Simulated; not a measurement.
# How long does r²SCAN take for C4H8S2Si?

C4H8S2Si (SMILES C1=CSCCS[SiH2]1) has 15 atoms, and is taken here as neutral and with spin multiplicity 1. A run at the r²SCAN-D4/def2-SVP level (150 basis functions) finished in 2.8 s, on 4 threads of an Arm Neoverse V1. Every run below took under ten seconds.

Neighbour distances include: Si–S 2.16 Å, C–S 1.78 to 1.83 Å, Si–C 1.89 Å, C–C 1.32 to 1.51 Å. Single points, run with an electronic-structure code. Each one ran with 4 threads of an Arm Neoverse V1.
- r²SCAN-D4 (def2-SVP, 150 functions; no search from other starts): 2.8 s; energy −1242.48758 hartree
- HF (STO-3G, 55 functions): 0.28 s; energy −1226.24799 hartree

No ratio is drawn from the two times, since the runs differ in settings.

The r²SCAN-D4/def2-SVP run was launched with `dft run input.yaml --threads 4 --pin off --max-ram 7830MiB --events-out events.jsonl --progress --plain --runs-dir runs`.

Each time is the wall time of a single run on a shared host, where other jobs can slow it. The program was a development build of December 2026, and later builds may differ in speed. Unless noted, its times include a search for a lower state from other starts. The results hold for the settings shown, and need not be converged.
